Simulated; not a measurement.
# Timings for CH5BOSi: PBE, CCSD(T) and more

CH5BOSi has 9 atoms, and is taken here as neutral and with spin multiplicity 1. A run at the CCSD(T)/def2-TZVPP level (205 basis functions) took 66 s, on 2 threads of an Arm Neoverse V2.

Neighbour distances include: Si–O 1.64 Å, Si–C 1.81 Å, B–Si 1.91 Å, C–O 1.49 Å. Single points, run with an electronic-structure code. Settings: def2-TZVPP (205 functions). Each run used 2 threads of an Arm Neoverse V2.
- PBE-D4: 2.2 s; energy −430.37101 hartree
- r²SCAN-D4: 4.3 s; energy −430.58413 hartree
- B3LYP-D4: 2.6 s; energy −430.72546 hartree
- PBE0-D4: 2.8 s; energy −430.40331 hartree, HOMO–LUMO gap 6.17 eV
- ωB97M-V: 9.0 s; energy −430.60487 hartree
- CCSD(T) (8 frozen orbitals): 66 s; energy −429.94874 hartree, correlation energy −0.70554 hartree

On like hardware and at like settings, r²SCAN-D4 took about 2.0 times as long as PBE-D4, ωB97M-V about 4.1 times and CCSD(T) about 30 times.

The CCSD(T) run was launched with `dft run in.yaml --threads 2 --pin off --events-out ev --progress --plain --max-ram 4352MiB`.

Each time is the wall time of a single run on a shared host, where other jobs can slow it. The program was a development build of December 2026, and later builds may differ in speed. Unless noted, its times include a search for a lower state from other starts. Results belong to these settings; their convergence is not shown here.
